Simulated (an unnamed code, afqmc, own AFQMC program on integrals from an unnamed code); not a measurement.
# ZrCl at 17 levels of theory: results, times and hardware

ZrCl has 2 atoms, and is taken here as neutral and with spin multiplicity 2. A run at the CCSD(T)/def2-QZVPP level (151 basis functions) took 1.7 min in the unnamed code, on one NVIDIA H100 GPU and 2 threads of an AMD EPYC 7R13 (Zen 3).

Neighbour distances: Zr–Cl 2.30 Å. Single points, computed with the unnamed code. Settings: unrestricted; core potential.

| Method | Basis | Energy (hartree) | Correlation energy (hartree) | Wall time | Hardware | Notes |
| --- | --- | --- | --- | --- | --- | --- |
| BLYP | def2-QZVPP (151 functions) | −507.21230 | – | 23 s | 1 × NVIDIA H100 + 2 threads, AMD EPYC 7R13 (Zen 3) |  |
| PBE | def2-QZVPP (151 functions) | −507.06000 | – | 19 s | 1 × NVIDIA H100 + 2 threads, AMD EPYC 7R13 (Zen 3) |  |
| B97M-V | def2-QZVPP (151 functions) | −507.12587 | – | 20 s | 1 × NVIDIA H100 + 2 threads, AMD EPYC 7R13 (Zen 3) |  |
| r²SCAN | def2-QZVPP (151 functions) | −507.23095 | – | 11 s | 1 × NVIDIA H100 + 2 threads, AMD EPYC 7R13 (Zen 3) |  |
| HF | def2-QZVPP (151 functions) | −506.06652 | – | 38 s | 1 thread, AMD EPYC 7R13 (Zen 3) |  |
| B3LYP | def2-QZVPP (151 functions) | −507.27178 | – | 12 s | 1 × NVIDIA H100 + 2 threads, AMD EPYC 7R13 (Zen 3) |  |
| PBE0 | def2-QZVPP (151 functions) | −507.07317 | – | 3.6 s | 1 × NVIDIA H100 + 2 threads, AMD EPYC 7R13 (Zen 3) |  |
| ωB97M-V | def2-QZVPP (151 functions) | −507.13123 | – | 19 s | 1 × NVIDIA H100 + 2 threads, AMD EPYC 7R13 (Zen 3) |  |
| B2PLYP | def2-QZVPP (151 functions) | −506.95789 | – | 26 s | 1 × NVIDIA H100 + 2 threads, AMD EPYC 7R13 (Zen 3) | 9 frozen orbitals |
| MP2 | def2-mTZVP (55 functions) | −506.35533 | −0.31865 | 9.5 s | 1 thread, Arm Neoverse V1 | 5 frozen orbitals |
| RPA@PBE | def2-SVP (49 functions) | −506.18442 | −0.33609 | 38 s | 1 thread, Arm Neoverse V1 | 9 frozen orbitals |
| CCSD(T) | def2-QZVPP (151 functions) | −506.37415 | −0.30763 | 1.7 min | 1 × NVIDIA H100 + 2 threads, AMD EPYC 7R13 (Zen 3) | 9 frozen orbitals |
| CCSDT(Q) | def2-SVP (49 functions) | −506.09020 | −0.21028 | 1.7 min | 1 thread, Arm Neoverse V1 | 9 frozen orbitals |

No ratio to PBE/def2-QZVPP is drawn for the higher levels, because of different hardware or settings or searches for a lower state. ⟨S²⟩ of the unrestricted determinant reaches 1.54, against 0.75 for a pure spin state. The T1 diagnostic reaches 0.093, so coupled cluster is less dependable here than usual.

Neighbour distances at the start: Zr–Cl 2.31 Å. Geometry optimisations, run with the unnamed code. Settings: def2-TZVPP (98 functions); unrestricted; core potential. Each one ran with 2 threads of an Intel Xeon Platinum 8488C (Sapphire Rapids).

| Method | Energy (hartree) | Dipole (D) | Wall time | Notes |
| --- | --- | --- | --- | --- |
| PBE-D4 | −507.04666 | 2.33 | 32 s |  |
| r²SCAN-D4 | −507.21638 | 2.94 | 61 s |  |
| B3LYP-D4 | −507.25981 | 2.56 | 28 s |  |
| B2PLYP | −507.00566 | – | 65 s | 5 frozen orbitals |

No ratio to PBE-D4 is drawn for r²SCAN-D4, B3LYP-D4 or B2PLYP, because of possibly different numbers of steps. ⟨S²⟩ of the unrestricted determinant reaches 1.54, against 0.75 for a pure spin state.

Neighbour distances: Zr–Cl 2.30 Å. The geometry need not be a minimum. Single point, run with afqmc (an in-house AFQMC program). Settings: def2-SVP (49 functions); unrestricted; 11 correlated electrons; integrals made beforehand. AFQMC/HF (phaseless, with the HF trial state; statistical error 1.47 millihartree) result: energy −506.08705 hartree.

The CCSD(T)/def2-QZVPP run was launched with `dft run in.yaml --threads 2 --pin off --events-out ev --progress --plain --max-ram 23808MiB --backend cuda --devices 0, --max-vram 18GiB`.

Each time is the wall time of a single run on a host shared with other jobs, which makes it rough. Other jobs may have used the GPU too. The unnamed code was a development build of December 2026, and later builds may differ in speed. Unless noted, its times include a search for a lower state from other starts. Results belong to these settings; their convergence is not shown here.
